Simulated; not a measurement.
# How long does CCSD(T) take for C5H9GeN?

C5H9GeN (SMILES N#CC1CC[CH]1[GeH3]) has 16 atoms, and is taken here as neutral and with spin multiplicity 1. A run at the CCSD(T)/def2-SVP level (161 basis functions) needed 4.5 min, on 2 threads of an AMD EPYC (Zen 3). Every run below took under five minutes.

Neighbour distances include: Ge–C 1.97 Å, C–N 1.16 Å, C–C 1.45 to 1.56 Å, Ge–H 1.54 Å. Single points, run with an electronic-structure code. Hardware for each run: 2 threads of an AMD EPYC (Zen 3).
- MP2 (def2-TZVPP, 360 functions; 15 frozen orbitals): 92 s; energy −2325.71432 hartree, correlation energy −1.27647 hartree
- CCSD(T) (def2-SVP, 161 functions; 15 frozen orbitals): 4.5 min; energy −2325.06249 hartree, correlation energy −1.16381 hartree

No ratio is drawn from the two times, since the runs differ in settings.

Another geometry was used too. Neighbour distances include: Ge–C 1.98 Å, C–N 1.14 Å, C–C 1.43 to 1.55 Å, Ge–H 1.49 to 1.50 Å. Single point, computed with an electronic-structure code. Settings: def2-SVP (161 functions); no search from other starts. r²SCAN-D4 took 14 s on 2 threads of an AMD EPYC (Zen 3). Result: energy −2327.04072 hartree, HOMO–LUMO gap 7.15 eV.

The CCSD(T)/def2-SVP run was launched with `dft run input.yaml --threads 2 --pin off --max-ram 5220MiB --events-out events.jsonl --progress --plain --runs-dir runs`.

Times are wall-clock times, each measured once on a host shared with other jobs, which makes it rough. The program was a development build of December 2026, and later builds may differ in speed. Unless noted, its times include a search for a lower state from other starts. Results belong to these settings; their convergence is not shown here.
